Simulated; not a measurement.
# What PBE and PBE0 cost for C12H23NSi

C12H23NSi has 37 atoms, and is taken here with a charge of +1 and with spin multiplicity 2. A run at the PBE0-D4/def2-TZVP level (578 basis functions) finished in 9.5 s, on one NVIDIA H100 GPU and 2 threads of an AMD EPYC 7R13 (Zen 3).

Neighbour distances include: Si–N 1.75 Å, Si–C 1.88 Å, C–N 1.47 Å, C–C 1.34 to 1.53 Å. Single points, run with an electronic-structure code. Settings: def2-TZVP (578 functions); unrestricted; no search from other starts; density fitting. Hardware for each run: one NVIDIA H100 GPU and 2 threads of an AMD EPYC 7R13 (Zen 3).
- PBE-D4 (started from an earlier run): 12 s; energy −814.42536 hartree
- PBE0-D4: 9.5 s; energy −814.52220 hartree
- ωB97X-V (started from an earlier run): 14 s; energy −815.07265 hartree

No ratio to PBE-D4 is drawn for PBE0-D4 or ωB97X-V, because of different settings or a start from an earlier run.

The starting geometry is the same as above. Geometry optimisation, run with an electronic-structure code. Settings: def2-SVP (315 functions); unrestricted; no search from other starts. r²SCAN-D4 took 82 s on one NVIDIA H100 GPU and 2 threads of an AMD EPYC 7R13 (Zen 3). Result: energy −814.26050 hartree.

The PBE0-D4/def2-TZVP run was launched with `dft run in.yaml --threads 2 --pin off --events-out ev --progress --plain --max-ram 32768MiB --backend cuda --devices 0, --max-vram 18GiB`.

Times are wall-clock times, each measured once on a host shared with other jobs, which makes it rough. Other jobs may have used the GPU too. The program was a development build of December 2026, and later builds may differ in speed. The results hold for the settings shown, and need not be converged.
